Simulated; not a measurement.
What r²SCAN and CCSD(T) cost for C5H8BBr

C5H8BBr (SMILES CCC#CB(C)Br) has 15 atoms, and is taken here as neutral and with spin multiplicity 1. A run at the CCSD(T)/def2-SVP level (156 basis functions) finished in 41 s, on 4 threads of an Arm Neoverse V2.

Neighbour distances: B–Br 1.94 Å, C–C 1.22 to 1.54 Å, B–C 1.51 to 1.57 Å, C–H 1.10 to 1.11 Å. Single points, run with an electronic-structure code. Each one ran with 4 threads of an Arm Neoverse V2.

Method   Basis                       Energy (hartree)  Correlation energy (hartree)  Wall time  Notes
MP2      def2-TZVPP (346 functions)  −2792.37968       −1.19167                      8.4 s      15 frozen orbitals
CCSD(T)  def2-SVP (156 functions)    −2791.71473       −1.07896                      41 s       15 frozen orbitals

No ratio is drawn from the two times, since the runs differ in settings.

Another geometry was used too. Neighbour distances: B–Br 1.90 Å, C–C 1.21 to 1.53 Å, B–C 1.50 to 1.58 Å, C–H 1.09 Å. Single point, run with an electronic-structure code. Settings: def2-SVP (156 functions); no search from other starts. r²SCAN-D4 took 1.7 s on 4 threads of an Arm Neoverse V2. Result: energy −2793.73481 hartree.

The CCSD(T)/def2-SVP run was launched with:
    dft run input.yaml --threads 4 --pin off --max-ram 7830MiB --events-out events.jsonl --progress --plain --runs-dir runs

Each time is the wall time of a single run on a shared host, where other jobs can slow it. The program was a development build of December 2026, and later builds may differ in speed. Unless noted, its times include a search for a lower state from other starts. The results hold for the settings shown, and need not be converged.
